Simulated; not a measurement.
# Timings for C6H8OS: r²SCAN, CCSD(T) and more

C6H8OS (SMILES COc1ccc(C)s1) has 16 atoms, and is taken here as neutral and with spin multiplicity 1. A run at the CCSD(T)/def2-SVP level (156 basis functions) finished in 2.1 min, on 2 threads of an Arm Neoverse V1. Every run below took under five minutes.

Neighbour distances: C–S 1.75 to 1.76 Å, C–O 1.35 to 1.42 Å, C–C 1.38 to 1.50 Å, C–H 1.10 to 1.11 Å. Single points, computed with an electronic-structure code. Each one ran with 2 threads of an Arm Neoverse V1.
- MP2 (def2-TZVPP, 371 functions; 12 frozen orbitals): 32 s; energy −705.74152 hartree, correlation energy −1.39399 hartree
- CCSD(T) (def2-SVP, 156 functions; 12 frozen orbitals): 2.1 min; energy −705.09480 hartree, correlation energy −1.23166 hartree

No cost ratio is given, since the runs differ in settings.

Another geometry was used too. Neighbour distances: C–S 1.74 to 1.75 Å, C–O 1.35 to 1.41 Å, C–C 1.35 to 1.49 Å, C–H 1.07 to 1.09 Å. Single point, run with an electronic-structure code. Settings: def2-SVP (156 functions); no search from other starts. r²SCAN-D4 took 5.4 s on 2 threads of an Arm Neoverse V1. Result: energy −706.28997 hartree, HOMO–LUMO gap 4.45 eV.

The CCSD(T)/def2-SVP run was launched with `dft run input.yaml --threads 2 --pin off --max-ram 5220MiB --events-out events.jsonl --progress --plain --runs-dir runs`.

Each time is the wall time of a single run on a host shared with other jobs, which makes it rough. The times of the program are those of a development build of December 2026. Unless noted, its times include a search for a lower state from other starts. Results belong to these settings; their convergence is not shown here.
